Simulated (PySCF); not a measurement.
# C6H12O10P2 at 3 levels of theory: results, times and hardware

C6H12O10P2 (SMILES O=C(O)CC(CCP(=O)(O)O)(C(=O)O)P(=O)(O)O) has 30 atoms, and is taken here as neutral and with spin multiplicity 1. An NMR calculation at the B3LYP/pcSseg-1 level (380 basis functions) took 9.3 min in PySCF, on 1 thread of an Intel Xeon Platinum 8259CL (Cascade Lake).

Neighbour distances include: P–O 1.48 to 1.60 Å, C–P 1.83 to 1.87 Å, C–O 1.20 to 1.34 Å, C–C 1.51 to 1.54 Å. NMR calculations, computed with PySCF 2.14.0 (with in-house routines). Settings: pcSseg-1 (380 functions); density fitting. Each run used 1 thread of an Intel Xeon Platinum 8259CL (Cascade Lake).
- PBE: 13 min; mean C shielding 96.2 ppm, mean H shielding 27.22 ppm, HOMO–LUMO gap 4.57 eV
- B3LYP: 9.3 min; mean C shielding 94.6 ppm, mean H shielding 27.37 ppm, HOMO–LUMO gap 6.80 eV
- PBE0: 10 min; mean C shielding 101.2 ppm, mean H shielding 27.24 ppm, HOMO–LUMO gap 7.32 eV

No ratio to PBE is drawn for B3LYP or PBE0, because of possibly different loads on the hosts. A busy host probably lengthened the runs of PBE, B3LYP and PBE0.

Each time is the wall time of a single run on a host shared with other jobs, which makes it rough. Results belong to these settings; their convergence is not shown here.
